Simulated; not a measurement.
The cost of calculations on C6H7NS

C6H7NS (SMILES CC=C(C#N)C(C)=S) has 15 atoms, and is taken here as neutral and with spin multiplicity 3, which need not be its ground state. A run at the PBE0/def2-SVPD level (223 basis functions) took 52 s, on 2 threads of an Intel Xeon at 2.5 GHz (Skylake/Cascade Lake). Every run below took under a minute.

Neighbour distances: C–S 1.64 Å, C–N 1.17 Å, C–C 1.36 to 1.50 Å, C–H 1.10 Å. Single point, computed with an electronic-structure code. Settings: def2-SVPD (223 functions); unrestricted. PBE0 took 52 s on 2 threads of an Intel Xeon at 2.5 GHz (Skylake/Cascade Lake). Result: energy −684.88480 hartree.

Another geometry was used too. Neighbour distances: C–S 1.63 Å, C–N 1.15 Å, C–C 1.35 to 1.49 Å, C–H 1.08 to 1.09 Å. Single point, run with an electronic-structure code. Settings: def2-SVP (151 functions); unrestricted; no search from other starts. r²SCAN-D4 took 18 s on 2 threads of an Intel Xeon at 2.5 GHz (Skylake/Cascade Lake). Result: energy −685.15666 hartree.

The PBE0/def2-SVPD run was launched with:
    dft run input.yaml --threads 2 --pin off --max-ram 5220MiB --events-out events.jsonl --progress --plain --runs-dir runs

Each time is the wall time of a single run on a host shared with other jobs, which makes it rough. The times of the program are those of a development build of December 2026. Unless noted, its times include a search for a lower state from other starts. The results hold for the settings shown, and need not be converged.
